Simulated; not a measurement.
Co2Si5 at 7 levels of theory: results, times and hardware

Co2Si5 has 7 atoms, and is taken here as neutral and with spin multiplicity 1. A run at the RPA@PBE/def2-TZVP level (275 basis functions) needed 16 s, on 4 threads of an Arm Neoverse V2, building on an earlier run. Every run below took under five minutes.

Neighbour distances: Co–Co 2.36 Å, Co–Si 2.20 to 2.46 Å, Si–Si 2.33 to 2.60 Å. Single points, computed with an electronic-structure code. Settings: no search from other starts. Hardware for each run: 4 threads of an Arm Neoverse V2.

Method      Basis                      Energy (hartree)  Correlation energy (hartree)  HOMO–LUMO gap (eV)  Wall time  Notes
PBE-D4      def2-TZVP (275 functions)  −4212.00872       –                             0.60                6.5 s      started from an earlier run
r²SCAN-D4   def2-TZVP (275 functions)  −4212.96161       –                             0.87                16 s       started from an earlier run
HF          STO-3G (81 functions)      −4160.28985       –                             6.23                2.7 s
PBE0-D4     def2-TZVP (275 functions)  −4211.96431       –                             2.67                21 s       started from an earlier run
r²SCANh-D4  def2-TZVP (275 functions)  −4212.85487       –                             1.69                26 s       started from an earlier run
MP2         def2-TZVP (275 functions)  −4208.98875       −2.04644                      –                   1.9 min    35 frozen orbitals; started from an earlier run
RPA@PBE     def2-TZVP (275 functions)  −4209.64029       −3.05607                      –                   16 s       35 frozen orbitals; started from an earlier run

No ratio to PBE-D4/def2-TZVP is drawn for the higher levels, because of a start from an earlier run.

The RPA@PBE/def2-TZVP run was launched with:
    dft run in.yaml --threads 4 --pin off --events-out ev --progress --plain --max-ram 4787MiB

Each time is the wall time of a single run on a shared host, where other jobs can slow it. The program was a development build of December 2026, and later builds may differ in speed. The results hold for the settings shown, and need not be converged.
